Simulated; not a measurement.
# What PBE and HSE06 cost for Ca32HO32

The system is a supercell of composition Ca32HO32. A run at the HSE06 level (65 atoms, 1×1×1 shifted k mesh) finished in 43 s, on one NVIDIA GB300 GPU and 8 threads of an Arm Neoverse V2. Every run below took under a minute.

Cell: 65 atoms, edges of 9.535 Å, angles of 90°, 13.34 Å³ per atom. Single points with forces, populations and analysis of states, run with an electronic-structure code. Settings: a 1×1×1 shifted k mesh; spin-polarised; symmetry off.

| Method | Basis | Gap (eV) | Largest force (eV/Å) | Net moment (μB) | Wall time | Hardware |
| --- | --- | --- | --- | --- | --- | --- |
| PBE | PAW, 420 eV | 1.04 | 0.021 | 1.00 | 6.6 s | 1 × NVIDIA H100 + 2 threads, AMD EPYC 7R13 (Zen 3) |
| r²SCAN | PAW, 500 eV | 1.68 | 0.026 | 1.00 | 14 s | 1 × NVIDIA H100 + 2 threads, AMD EPYC 7R13 (Zen 3) |
| HSE06 | PAW, 420 eV | 2.61 | 0.094 | 1.00 | 43 s | 1 × NVIDIA GB300 + 8 threads, Arm Neoverse V2 |

No ratio to PBE is drawn for r²SCAN or HSE06, since the runs differ in hardware or settings. From PBE to HSE06 the gap goes from 1.04 to 2.61 eV.

Starting cell: 65 atoms, edges of 9.535 Å, angles of 90°, 13.34 Å³ per atom. Its atoms' positions may differ from those above. Relaxation of the atoms, run with an electronic-structure code. Further output: populations and analysis of states. Settings: plane waves to 420 eV with PAW; a 1×1×1 shifted k mesh; spin-polarised; symmetry off. HSE06 took 31 s on one NVIDIA GB200 GPU and 8 threads of an Arm Neoverse V2. Result: gap 2.64 eV, net moment 1.00 μB.

The HSE06 (single point) run was launched with `dft run in.yaml --threads 8 --pin off --max-ram 118750MiB --runs-dir r --events-out ev --progress --plain --backend cuda --devices 0,`.

Each time is the wall time of a single run on a host shared with other jobs, which makes it rough. Other jobs may have used the GPU too. The times of the program are those of a development build of December 2026. With spin, its times can include a search for a lower state. Gaps lie between the cell's highest filled and lowest empty level on the k mesh. The results hold for the settings shown, and need not be converged.
